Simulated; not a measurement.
# CHSi2Sn: results and run times by method

CHSi2Sn (SMILES [Si]=[C]1[SiH]=[Sn]1) has 5 atoms, and is taken here as neutral and with spin multiplicity 2. A run at the r²SCAN-D4/def2-SVP level (81 basis functions) took 3.3 s, on 1 thread of an Intel Xeon 6975P-C (Granite Rapids). Every run below took under ten seconds.

Neighbour distances: Sn–Si 2.42 Å, Sn–C 2.25 Å, Si–C 1.76 to 1.85 Å, Si–H 1.47 Å. Single points, run with an electronic-structure code. Settings: unrestricted. Each one ran with 1 thread of an Intel Xeon 6975P-C (Granite Rapids).
- r²SCAN-D4 (def2-SVP, 81 functions; no search from other starts; core potential): 3.3 s; energy −831.67930 hartree
- HF (STO-3G, 51 functions): 4.5 s; energy −6572.28948 hartree

No ratio is drawn from the two times, since the runs differ in settings. ⟨S²⟩ of the unrestricted determinant reaches 1.07, against 0.75 for a pure spin state.

The r²SCAN-D4/def2-SVP run was launched with `dft run input.yaml --threads 1 --pin off --max-ram 2610MiB --events-out events.jsonl --progress --plain --runs-dir runs`.

Times are wall-clock times, each measured once on a shared host, where other jobs can slow it. The program was a development build of December 2026, and later builds may differ in speed. Unless noted, its times include a search for a lower state from other starts. The results hold for the settings shown, and need not be converged.
